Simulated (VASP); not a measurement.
# ZnSnN2: results and run times by method

The system is a periodic cell of composition ZnSnN2. A run at the r²SCAN level (32 atoms, 2×2×2 k mesh) needed 3.6 min in VASP, on one NVIDIA H100 GPU and 1 MPI rank on an AMD EPYC 7R13 (Zen 3). Every run below took under five minutes.

Cell: 32 atoms, space group P1, edges of 6.413, 6.413 and 8.628 Å, angles of 90°, 11.09 Å³ per atom. Single point with forces, stress and fields on a grid, computed with VASP 6.6.1. Settings: plane waves to 520 eV with PAW (N, Sn_d, Zn); a 2×2×2 k mesh; no spin polarisation. r²SCAN took 3.6 min on one NVIDIA H100 GPU and 1 MPI rank on an AMD EPYC 7R13 (Zen 3). Result: gap 0.02 eV, pressure 2.2 GPa, largest force 2.399 eV/Å.

The forces show that the atoms are well away from equilibrium. The time of r²SCAN includes a first step with PBE, which took 69 s.

Cell: 32 atoms, space group P1, edges of 6.413, 6.413 and 8.628 Å, angles of 90°, 11.09 Å³ per atom. Its atoms' positions may differ from those above. Single point with forces, stress and fields on a grid, run with VASP 6.6.1. Settings: plane waves to 520 eV with PAW (N, Sn_d, Zn); a 2×2×2 k mesh; no spin polarisation. PBE took 2.0 min on one NVIDIA H100 GPU and 1 MPI rank on an AMD EPYC 7R13 (Zen 3). Result: gap 0.02 eV, pressure 8.1 GPa, largest force 1.806 eV/Å.

The forces show that the atoms are well away from equilibrium.

Each step of the r²SCAN run was launched with `mpirun -np 1 vasp_std > vasp.out`.

Each time is the wall time of a single run on a shared host, where other jobs can slow it. Other jobs may have used the GPU too. Gaps are read on the k mesh, which can miss the band edges. Results belong to these settings; their convergence is not shown here.
